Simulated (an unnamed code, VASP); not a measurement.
# Tl2GeSe3 at 2 levels of theory: results, times and hardware

The system is a periodic cell of composition Tl2GeSe3. A relaxation of cell and atoms at the r²SCAN+rVV10 level (12 atoms, 4×4×4 k mesh) needed 5.1 min in the unnamed code, on 4 threads of an Arm Neoverse V2.

Starting cell: 12 atoms, space group P-1, edges of 6.816, 6.854 and 8.674 Å, angles of 90.8°, 111.3° and 114°, 28.23 Å³ per atom. Relaxation of cell and atoms, run with the unnamed code. Settings: plane waves to 500 eV with PAW; a 4×4×4 k mesh; no spin polarisation. r²SCAN+rVV10 took 5.1 min on 4 threads of an Arm Neoverse V2. Result: relaxed volume 28.99 Å³/atom, gap 1.29 eV.

The cell is the same as at the start above. Single point with forces, stress and fields on a grid, run with VASP 6.6.1. Settings: plane waves to 500 eV with PAW (Ge_d, Se, Tl_d); a 4×4×4 k mesh; no spin polarisation; PBEsol with 1 MPI rank on an Intel Xeon. Result: gap 0.89 eV, pressure 0.0 GPa, largest force 0.020 eV/Å.

The r²SCAN+rVV10 run was launched with `dft run input.yaml --threads 4 --pin off --max-ram 4608MiB --backend cpu --events-out ev --progress --plain --runs-dir out`.

Each time is the wall time of a single run on a shared host, where other jobs can slow it. The times of the unnamed code are those of a development build of December 2026. Gaps are read on the k mesh, which can miss the band edges. Results belong to these settings; their convergence is not shown here.
